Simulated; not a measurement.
# Ta2Al5 at 2 levels of theory: results, times and hardware

The system is a crystal of composition Ta2Al5. A run at the r²SCAN level (7 atoms, 6×6×8 k mesh) needed 74 s, on 1 thread of an Arm Neoverse N1. Every run below took under five minutes.

Cell: 7 atoms, space group C2/m, edges of 5.666, 5.666 and 4.925 Å, angles of 107°, 107° and 59.6°, 18.34 Å³ per atom. Single points with forces and stress, computed with an electronic-structure code. Settings: a 6×6×8 k mesh; no spin polarisation. Each run used 1 thread of an Arm Neoverse N1.

| Method | Basis | Gap (eV) | Pressure (GPa) | Largest force (eV/Å) | Wall time | Notes |
| --- | --- | --- | --- | --- | --- | --- |
| PBE | PAW, 420 eV | none | 0.0 | 0.003 | 4.7 min | also bands on a path, DOS, Bader charges, populations and fields on a grid |
| r²SCAN | PAW, 500 eV | none | −1.8 | 0.033 | 74 s |  |

No ratio is drawn from the two times, since the runs differ in settings.

The r²SCAN run was launched with `dft run input.yaml --threads 1 --pin off --max-ram 2560MiB --backend cpu --events-out ev --progress --plain --runs-dir out`.

Times are wall-clock times, each measured once on a host shared with other jobs, which makes it rough. The times of the program are those of a development build of December 2026. The results hold for the settings shown, and need not be converged.
